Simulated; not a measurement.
# What LDA and CCSD(T) cost for CH5ClOSSi

CH5ClOSSi (SMILES OC(Cl)[SiH2]S) has 10 atoms, and is taken here as neutral and with spin multiplicity 1. A run at the CCSD(T)/def2-TZVPP level (258 basis functions) needed 82 s, on 4 threads of an Intel Xeon Platinum 8488C (Sapphire Rapids).

Neighbour distances include: Si–S 2.14 Å, C–Cl 1.84 Å, Si–C 1.90 Å, C–O 1.37 Å. Single points, run with an electronic-structure code. Each one ran with 4 threads of an Intel Xeon Platinum 8488C (Sapphire Rapids).

| Method | Basis | Energy (hartree) | Correlation energy (hartree) | HOMO–LUMO gap (eV) | Dipole (D) | Wall time | Notes |
| --- | --- | --- | --- | --- | --- | --- | --- |
| LDA | def2-TZVPP (258 functions) | −1259.40481 | – | 5.35 | – | 1.1 s |  |
| revPBE-D4 | def2-TZVPP (258 functions) | −1264.11016 | – | 5.50 | – | 1.6 s |  |
| B97M-V | def2-TZVPP (258 functions) | −1264.01682 | – | 6.08 | – | 6.0 s |  |
| r²SCAN-D4 | def2-TZVPP (258 functions) | −1264.19451 | – | 6.03 | 1.28 | 3.2 s | also forces |
| BHLYP-D4 | def2-TZVPP (258 functions) | −1264.27924 | – | 9.68 | – | 2.7 s |  |
| HSE06-D4 | def2-TZVPP (258 functions) | −1263.77671 | – | 6.86 | – | 2.9 s |  |
| PBE0-D4 | def2-TZVPP (258 functions) | −1263.80459 | – | 7.64 | – | 2.6 s |  |
| PBE-QIDH | def2-TZVPP (258 functions) | −1263.52569 | – | – | – | 4.4 s | 17 frozen orbitals |
| MP2 | def2-QZVPP (474 functions) | −1262.72979 | −0.98066 | – | – | 17 s | 17 frozen orbitals |
| RPA@PBE | def2-TZVPP (258 functions) | −1263.14360 | −1.50156 | – | – | 3.7 s | 17 frozen orbitals |
| CCSD(T) | def2-TZVPP (258 functions) | −1262.71244 | −1.00148 | – | – | 82 s | 17 frozen orbitals |

With matching settings and hardware, PBE-QIDH/def2-TZVPP took about 4.2 times as long as LDA/def2-TZVPP, RPA@PBE/def2-TZVPP about 3.5 times and CCSD(T)/def2-TZVPP about 78 times. No ratio to LDA/def2-TZVPP is drawn for r²SCAN-D4/def2-TZVPP or MP2/def2-QZVPP, since the runs differ in settings.

The CCSD(T)/def2-TZVPP run was launched with `dft run in.yaml --threads 4 --pin off --events-out ev --progress --plain --max-ram 10444MiB`.

Each time is the wall time of a single run on a host shared with other jobs, which makes it rough. The program was a development build of December 2026, and later builds may differ in speed. Unless noted, its times include a search for a lower state from other starts. Results belong to these settings; their convergence is not shown here.
